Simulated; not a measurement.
C5H7FN2: results and run times by method

C5H7FN2 (SMILES Cc1cc(F)nn1C) has 15 atoms, and is taken here as neutral and with spin multiplicity 1. A run at the r²SCAN-D4/def2-SVP level (147 basis functions) finished in 1.6 s, on 4 threads of an Arm Neoverse V2. Every run below took under ten seconds.

Neighbour distances include: C–F 1.33 Å, N–N 1.33 Å, C–N 1.32 to 1.43 Å, C–C 1.38 to 1.48 Å. Single points, run with an electronic-structure code. Each one ran with 4 threads of an Arm Neoverse V2.

Method     Basis                     Energy (hartree)  Wall time  Notes
r²SCAN-D4  def2-SVP (147 functions)  −403.55553        1.6 s      no search from other starts
HF         STO-3G (47 functions)     −396.59996        0.16 s

No cost ratio is given, since the runs differ in settings.

The r²SCAN-D4/def2-SVP run was launched with:
    dft run input.yaml --threads 4 --pin off --max-ram 7830MiB --events-out events.jsonl --progress --plain --runs-dir runs

Each time is the wall time of a single run on a shared host, where other jobs can slow it. The times of the program are those of a development build of December 2026. Unless noted, its times include a search for a lower state from other starts. The results hold for the settings shown, and need not be converged.
